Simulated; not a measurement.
# Timings for C3H7ClGe: r²SCAN, CCSD(T) and more

C3H7ClGe (SMILES Cl[C]1([GeH3])CC1) has 12 atoms, and is taken here as neutral and with spin multiplicity 1. A run at the CCSD(T)/def2-SVP level (127 basis functions) finished in 17 s, on 2 threads of an Intel Xeon 6975P-C (Granite Rapids). Every run below took under a minute.

Neighbour distances include: Ge–C 1.95 Å, C–Cl 1.79 Å, C–C 1.50 Å, Ge–H 1.53 to 1.54 Å. Single points, run with an electronic-structure code. Each run used 2 threads of an Intel Xeon 6975P-C (Granite Rapids).

| Method | Basis | Energy (hartree) | Correlation energy (hartree) | Wall time | Notes |
| --- | --- | --- | --- | --- | --- |
| MP2 | def2-TZVPP (281 functions) | −2653.51222 | −0.95983 | 8.1 s | 17 frozen orbitals |
| CCSD(T) | def2-SVP (127 functions) | −2652.86512 | −0.86124 | 17 s | 17 frozen orbitals |

No cost ratio is given, since the runs differ in settings.

Another geometry was used too. Neighbour distances include: Ge–C 1.95 Å, C–Cl 1.77 Å, C–C 1.50 Å, Ge–H 1.49 to 1.50 Å. Single point, run with an electronic-structure code. Settings: def2-SVP (127 functions); no search from other starts. r²SCAN-D4 took 1.6 s on 2 threads of an Intel Xeon 6975P-C (Granite Rapids). Result: energy −2655.08965 hartree, HOMO–LUMO gap 6.85 eV.

The CCSD(T)/def2-SVP run was launched with `dft run input.yaml --threads 2 --pin off --max-ram 5220MiB --events-out events.jsonl --progress --plain --runs-dir runs`.

Each time is the wall time of a single run on a host shared with other jobs, which makes it rough. The times of the program are those of a development build of December 2026. Unless noted, its times include a search for a lower state from other starts. The results hold for the settings shown, and need not be converged.
